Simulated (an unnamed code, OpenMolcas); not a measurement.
# What CCSD(T) cost for CH3OS

CH3OS (SMILES C[S]=O) has 6 atoms, and is taken here as neutral and with spin multiplicity 2. A run at the CCSD(T)/6-31+G* level (64 basis functions) finished in 15 s in OpenMolcas, on 1 thread of an Arm Neoverse V2.

Neighbour distances: S–O 1.47 Å, C–S 1.83 Å, C–H 1.08 to 1.09 Å. Single points, run with OpenMolcas 26.06. Hardware for each run: 1 thread of an Arm Neoverse V2.

| Method | Basis | Energy (hartree) | Dipole (D) | Wall time | Notes |
| --- | --- | --- | --- | --- | --- |
| BP86 | def2-SVPD (94 functions) | −513.12061 | 2.85 | 50 s | unrestricted; also forces |
| TPSS | pcseg-1 (61 functions) | −513.27532 | 2.75 | 36 s | unrestricted; also forces |
| HF | def2-SVP (61 functions) | −511.73206 | 3.01 | 4.2 s | unrestricted; also forces |
| B3LYP | 6-31G* (55 functions) | −513.27000 | 2.76 | 20 s | unrestricted; Cartesian functions; also forces |
| PBE0 | def2-SVP (61 functions) | −512.78760 | 2.84 | 21 s | unrestricted; also forces |
| CCSD(T) | 6-31+G* (64 functions) | −512.40585 | – | 15 s | 7 frozen orbitals; restricted open-shell |

At the same numerical settings on the same kind of machine, PBE0/def2-SVP took about 4.9 times as long as HF/def2-SVP. No ratio to HF/def2-SVP is drawn for B3LYP/6-31G* or CCSD(T)/6-31+G*, since the runs differ in settings.

Another geometry was used too. Neighbour distances: S–O 1.52 Å, C–S 1.81 Å, C–H 1.10 Å. Single points, computed with the unnamed code. Settings: def2-SVP (61 functions); unrestricted. Hardware for each run: 1 thread of an Arm Neoverse V2.

| Method | Energy (hartree) | Correlation energy (hartree) | Notes |
| --- | --- | --- | --- |
| PBE | −512.75812 | – |  |
| r²SCAN | −512.97008 | – |  |
| HF | −511.73347 | – |  |
| B3LYP | −513.07460 | – |  |
| MP2 | −512.17354 | −0.44007 | 7 frozen orbitals |

No ratio to PBE is drawn for r²SCAN, B3LYP or MP2, because of searches for a lower state.

The CCSD(T)/6-31+G* run was launched with `pymolcas test.input > test.log`.

Times are wall-clock times, each measured once on a shared host, where other jobs can slow it. Results belong to these settings; their convergence is not shown here.
